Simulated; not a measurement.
# C5H9NOS: results and run times by method

C5H9NOS (SMILES CC(=O)N(C)C(C)=S) has 17 atoms, and is taken here as neutral and with spin multiplicity 1. A run at the CCSD(T)/def2-SVP level (161 basis functions) took 2.8 min, on 2 threads of an Intel Xeon at 2.5 GHz (Skylake/Cascade Lake). Every run below took under five minutes.

Neighbour distances include: C–S 1.66 Å, C–O 1.21 Å, C–N 1.40 to 1.47 Å, C–C 1.51 to 1.52 Å. Single points, run with an electronic-structure code. Each one ran with 2 threads of an Intel Xeon at 2.5 GHz (Skylake/Cascade Lake).
- MP2 (def2-TZVPP, 385 functions; 12 frozen orbitals): 60 s; energy −723.00084 hartree, correlation energy −1.44829 hartree
- CCSD(T) (def2-SVP, 161 functions; 12 frozen orbitals): 2.8 min; energy −722.32902 hartree, correlation energy −1.27818 hartree

No ratio is drawn from the two times, since the runs differ in settings.

Another geometry was used too. Neighbour distances include: C–S 1.64 Å, C–O 1.21 Å, C–N 1.37 to 1.46 Å, C–C 1.49 to 1.50 Å. Single point, computed with an electronic-structure code. Settings: def2-SVP (161 functions); no search from other starts. r²SCAN-D4 took 7.8 s on 2 threads of an Intel Xeon at 2.5 GHz (Skylake/Cascade Lake). Result: energy −723.54600 hartree, HOMO–LUMO gap 2.69 eV.

The CCSD(T)/def2-SVP run was launched with `dft run input.yaml --threads 2 --pin off --max-ram 5220MiB --events-out events.jsonl --progress --plain --runs-dir runs`.

Each time is the wall time of a single run on a host shared with other jobs, which makes it rough. The times of the program are those of a development build of December 2026. Unless noted, its times include a search for a lower state from other starts. The results hold for the settings shown, and need not be converged.
